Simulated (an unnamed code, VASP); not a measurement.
# The cost of calculations on Na2PtH6

The system is a crystal of composition Na2PtH6. A relaxation of cell and atoms at the r²SCAN+rVV10 level (9 atoms, 6×6×6 k mesh) finished in 21 min in VASP, with 1 MPI rank on an AMD EPYC (Zen 5).

Starting cell: 9 atoms, space group Fm-3m, edges of 5.124 Å, angles of 60°, 10.57 Å³ per atom. Relaxation of cell and atoms, computed with VASP 6.6.1. Settings: plane waves to 550 eV with PAW (H, Na_pv, Pt); a 6×6×6 k mesh; no spin polarisation. r²SCAN+rVV10 took 21 min with 1 MPI rank on an AMD EPYC (Zen 5). Result: relaxed volume 10.35 Å³/atom, gap 3.85 eV.

The time of r²SCAN+rVV10 includes a first relaxation with PBE, which took 1.8 min.

Starting cell: 9 atoms, space group Fm-3m, edges of 5.133 Å, angles of 60°, 10.62 Å³ per atom. Relaxation of cell and atoms, computed with the unnamed code. Settings: plane waves to 420 eV with PAW; a 6×6×6 k mesh; no spin polarisation; PBE. Result: relaxed volume 11.07 Å³/atom, gap 3.63 eV.

Each step of the r²SCAN+rVV10 run was launched with `mpirun -np 1 vasp_std > vasp.out`.

Each time is the wall time of a single run on a shared host, where other jobs can slow it. The unnamed code was a development build of December 2026. Gaps are read on the k mesh, which can miss the band edges. Results belong to these settings; their convergence is not shown here.
